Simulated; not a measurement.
# What PBE0 and CCSD(T) cost for ZnAlSiH2

ZnAlSiH2 (SMILES [AlH][Si][ZnH]) has 5 atoms, and is taken here as neutral and with spin multiplicity 2. A run at the CCSD(T)/def2-SVP level (77 basis functions) finished in 23 s, on 1 thread of an AMD EPYC 7R43 (Zen 3). Every run below took under a minute.

Neighbour distances: Zn–Si 2.43 Å, Al–Si 2.33 Å, Zn–H 1.57 Å, Al–H 1.61 Å. Single points, computed with an electronic-structure code. Settings: unrestricted. Each run used 1 thread of an AMD EPYC 7R43 (Zen 3).
- PBE0 (def2-TZVPD, 155 functions; also forces): 29 s; energy −2311.97539 hartree, dipole 2.01 D
- MP2 (def2-TZVPP, 176 functions; 15 frozen orbitals): 31 s; energy −2310.76461 hartree, correlation energy −1.01142 hartree
- CCSD(T) (def2-SVP, 77 functions; 15 frozen orbitals): 23 s; energy −2309.85600 hartree, correlation energy −0.53405 hartree

No ratio to PBE0/def2-TZVPD is drawn for MP2/def2-TZVPP or CCSD(T)/def2-SVP, since the runs differ in settings.

The CCSD(T)/def2-SVP run was launched with `dft run input.yaml --threads 1 --pin off --max-ram 2610MiB --events-out events.jsonl --progress --plain --runs-dir runs`.

Each time is the wall time of a single run on a shared host, where other jobs can slow it. The program was a development build of December 2026, and later builds may differ in speed. Unless noted, its times include a search for a lower state from other starts. The results hold for the settings shown, and need not be converged.
